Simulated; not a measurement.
# What PBE and CCSD(T) cost for LiSi2H4

LiSi2H4 has 7 atoms, and is taken here as neutral and with spin multiplicity 2. A run at the CCSD(T)/def2-TZVPP level (159 basis functions) needed 72 s, on 2 threads of an Arm Neoverse V2. Every run below took under five minutes.

Neighbour distances include: Si–Si 2.19 Å, Li–Si 2.42 to 2.56 Å, Si–H 1.50 to 1.56 Å, Li–H 1.84 Å. No bond of normal length joins LiSi2H2 and H2, which come within 2.04 Å. Single points, computed with an electronic-structure code. Settings: def2-TZVPP (159 functions); unrestricted. Hardware for each run: 2 threads of an Arm Neoverse V2.
- PBE-D4: 5.5 s; energy −588.51303 hartree
- r²SCAN-D4: 15 s; energy −588.77301 hartree
- B3LYP-D4: 7.0 s; energy −588.89311 hartree
- PBE0-D4: 8.5 s; energy −588.56765 hartree
- ωB97M-V: 43 s; energy −588.75815 hartree
- CCSD(T) (10 frozen orbitals): 72 s; energy −587.91385 hartree, correlation energy −0.35928 hartree

No ratio to PBE-D4 is drawn for the higher levels, because of different settings or searches for a lower state. ⟨S²⟩ of the unrestricted determinant reaches 1.14, against 0.75 for a pure spin state. The T1 diagnostic reaches 0.060, so coupled cluster is less dependable here than usual.

The CCSD(T) run was launched with `dft run in.yaml --threads 2 --pin off --events-out ev --progress --plain --max-ram 4352MiB`.

Each time is the wall time of a single run on a shared host, where other jobs can slow it. The times of the program are those of a development build of December 2026. Unless noted, its times include a search for a lower state from other starts. The results hold for the settings shown, and need not be converged.
